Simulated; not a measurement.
# Eu3Si: results and run times by method

The system is a crystal of composition Eu3Si. A run at the r²SCAN level (4 atoms, 8×8×8 k mesh) finished in 51 s, on 2 threads of an Arm Neoverse V2. Every run below took under a minute.

Cell: 4 atoms, space group Pm-3m, edges of 4.838 Å, angles of 90°, 28.31 Å³ per atom. Single points with forces, stress and populations, run with an electronic-structure code. Settings: an 8×8×8 k mesh; spin-polarised. Each run used 2 threads of an Arm Neoverse V2.

| Method | Basis | Gap (eV) | Pressure (GPa) | Net moment (μB) | Wall time | Notes |
| --- | --- | --- | --- | --- | --- | --- |
| PBE | PAW, 420 eV | none | 0.0 | 21.67 | 22 s |  |
| r²SCAN | PAW, 500 eV | none | −0.1 | 21.91 | 51 s | also fields on a grid |

No ratio is drawn from the two times, since the runs differ in settings.

The r²SCAN run was launched with `dft run input.yaml --threads 2 --pin off --max-ram 2662MiB --backend cpu --events-out ev --progress --plain --runs-dir out`.

Times are wall-clock times, each measured once on a host shared with other jobs, which makes it rough. The program was a development build of December 2026, and later builds may differ in speed. With spin, its times can include a search for a lower state. Results belong to these settings; their convergence is not shown here.
